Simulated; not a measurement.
# Timings for Ga9N9H24: PBE and PBE0

Ga9N9H24 has 42 atoms, and is taken here as neutral and with spin multiplicity 3, which need not be its ground state. A run at the PBE0-D4/def2-SVP level (534 basis functions) took 26 s, on one NVIDIA H100 GPU and 2 threads of an AMD EPYC 7R13 (Zen 3). Every run below took under a minute.

Neighbour distances: Ga–N 1.97 to 2.05 Å, Ga–H 1.58 Å, N–H 1.03 Å. Single points, run with an electronic-structure code. Settings: def2-SVP (534 functions); unrestricted; no search from other starts; density fitting. Each one ran with one NVIDIA H100 GPU and 2 threads of an AMD EPYC 7R13 (Zen 3).
- PBE-D4 (started from an earlier run): 28 s; energy −17825.52547 hartree
- PBE0-D4: 26 s; energy −17825.90961 hartree

No cost ratio is given, since the runs differ in settings.

The PBE0-D4 run was launched with `dft run in.yaml --threads 2 --pin off --events-out ev --progress --plain --max-ram 32768MiB --backend cuda --devices 0, --max-vram 18GiB`.

Each time is the wall time of a single run on a host shared with other jobs, which makes it rough. Other jobs may have used the GPU too. The program was a development build of December 2026, and later builds may differ in speed. Results belong to these settings; their convergence is not shown here.
